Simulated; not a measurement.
Al6As7H20: results and run times by method

Al6As7H20 has 33 atoms, and is taken here as neutral and with spin multiplicity 2. A run at the B3LYP-D4/def2-TZVP level (678 basis functions) needed 19 s, on one NVIDIA H100 GPU and 2 threads of an AMD EPYC 7R13 (Zen 3), building on an earlier run. Every run below took under a minute.

Neighbour distances: Al–As 2.46 to 2.57 Å, As–H 1.52 to 1.53 Å, Al–H 1.59 to 1.60 Å. Single points, computed with an electronic-structure code. Settings: def2-TZVP (678 functions); unrestricted; no search from other starts; density fitting. Each one ran with one NVIDIA H100 GPU and 2 threads of an AMD EPYC 7R13 (Zen 3).

Method    Energy (hartree)  Wall time  Notes
PBE-D4    −17114.83610      14 s       started from an earlier run
B3LYP-D4  −17118.50835      19 s       started from an earlier run
PBE0-D4   −17115.45341      15 s

No ratio to PBE-D4 is drawn for B3LYP-D4 or PBE0-D4, because of different settings or a start from an earlier run.

The B3LYP-D4 run was launched with:
    dft run in.yaml --threads 2 --pin off --events-out ev --progress --plain --max-ram 32768MiB --backend cuda --devices 0, --max-vram 18GiB

Each time is the wall time of a single run on a shared host, where other jobs can slow it. Other jobs may have used the GPU too. The times of the program are those of a development build of December 2026. Results belong to these settings; their convergence is not shown here.
